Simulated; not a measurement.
# CH2GeOSn: results and run times by method

CH2GeOSn (SMILES [CH2]1[O][Ge]#[Sn]1) has 6 atoms, and is taken here as neutral and with spin multiplicity 1. A run at the r²SCAN-D4/def2-SVP level (96 basis functions) finished in 3.9 s, on 1 thread of an Arm Neoverse V1. Every run below took under ten seconds.

Neighbour distances include: Sn–Ge 2.84 Å, Sn–C 2.29 Å, Ge–O 1.77 Å, C–O 1.43 Å. Single points, run with an electronic-structure code. Each one ran with 1 thread of an Arm Neoverse V1.

| Method | Basis | Energy (hartree) | Wall time | Notes |
| --- | --- | --- | --- | --- |
| r²SCAN-D4 | def2-SVP (96 functions) | −2405.45411 | 3.9 s | no search from other starts; core potential |
| HF | STO-3G (57 functions) | −8127.38781 | 1.2 s |  |

No ratio is drawn from the two times, since the runs differ in settings.

The r²SCAN-D4/def2-SVP run was launched with `dft run input.yaml --threads 1 --pin off --max-ram 2610MiB --events-out events.jsonl --progress --plain --runs-dir runs`.

Each time is the wall time of a single run on a host shared with other jobs, which makes it rough. The times of the program are those of a development build of December 2026. Unless noted, its times include a search for a lower state from other starts. Results belong to these settings; their convergence is not shown here.
